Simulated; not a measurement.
The cost of calculations on Ir3Zn

The system is a crystal of composition Ir3Zn. A relaxation of cell and atoms at the r²SCAN level (4 atoms, 4×4×4 k mesh) needed 23 s, on 1 thread of an Arm Neoverse V1.

Starting cell: 4 atoms, space group Pm-3m, edges of 3.758 Å, angles of 90°, 13.27 Å³ per atom. Relaxations of cell and atoms, run with an electronic-structure code. Settings: a 4×4×4 k mesh; no spin polarisation.

Method  Basis        Relaxed volume (Å³/atom)  Gap (eV)  Wall time  Hardware
PBE     PAW, 420 eV  14.46                     none      6.3 s      1 thread, Arm Neoverse V2
r²SCAN  PAW, 500 eV  14.11                     none      23 s       1 thread, Arm Neoverse V1

No ratio is drawn from the two times, since the runs differ in hardware and settings.

The r²SCAN run was launched with:
    dft run input.yaml --threads 1 --pin off --max-ram 2560MiB --backend cpu --events-out ev --progress --plain --runs-dir out

Each time is the wall time of a single run on a host shared with other jobs, which makes it rough. The program was a development build of December 2026, and later builds may differ in speed. Results belong to these settings; their convergence is not shown here.
